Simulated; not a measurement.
Ge3Sb2: results and run times by method

Ge3Sb2 has 5 atoms, and is taken here with a charge of −1 and with spin multiplicity 2. A run at the RPA@PBE/def2-TZVPD level (274 basis functions) took 27 s, on 4 threads of an Arm Neoverse V1, building on an earlier run. Every run below took under a minute.

Neighbour distances: Sb–Sb 2.75 Å, Ge–Sb 2.57 to 3.12 Å, Ge–Ge 2.32 to 2.72 Å. Single points, computed with an electronic-structure code. Settings: unrestricted; no search from other starts. Hardware for each run: 4 threads of an Arm Neoverse V1.

Method     Basis                       Energy (hartree)  Correlation energy (hartree)  Wall time  Notes
PBE-D4     def2-TZVPD (274 functions)  −6710.77758       –                             14 s       core potential; started from an earlier run; also forces
B97M-V     def2-TZVPD (274 functions)  −6710.48948       –                             49 s       core potential; started from an earlier run
r²SCAN-D4  def2-TZVPD (274 functions)  −6711.86125       –                             30 s       core potential; started from an earlier run
HF         STO-3G (108 functions)      −18657.90469      –                             12 s
BHLYP-D4   def2-TZVPD (274 functions)  −6711.49920       –                             34 s       core potential; started from an earlier run
PBE0-D4    def2-TZVPD (274 functions)  −6710.93561       –                             29 s       core potential; started from an earlier run
B2PLYP     def2-TZVPD (274 functions)  −6710.17701       –                             45 s       35 frozen orbitals; core potential; started from an earlier run
MP2        def2-TZVPD (274 functions)  −6706.16118       −1.43179                      44 s       35 frozen orbitals; core potential; started from an earlier run
RPA@PBE    def2-TZVPD (274 functions)  −6706.60741       −1.98335                      27 s       35 frozen orbitals; core potential; started from an earlier run

No ratio to PBE-D4/def2-TZVPD is drawn for the higher levels, since the runs differ in settings. The highest filled level lies above zero in at least one run, where the extra charge is then held only by the finite basis. ⟨S²⟩ of the unrestricted determinant reaches 1.14, against 0.75 for a pure spin state.

The RPA@PBE/def2-TZVPD run was launched with:
    dft run in.yaml --threads 4 --pin off --events-out ev --progress --plain --max-ram 4787MiB

Times are wall-clock times, each measured once on a shared host, where other jobs can slow it. The program was a development build of December 2026, and later builds may differ in speed. Results belong to these settings; their convergence is not shown here.
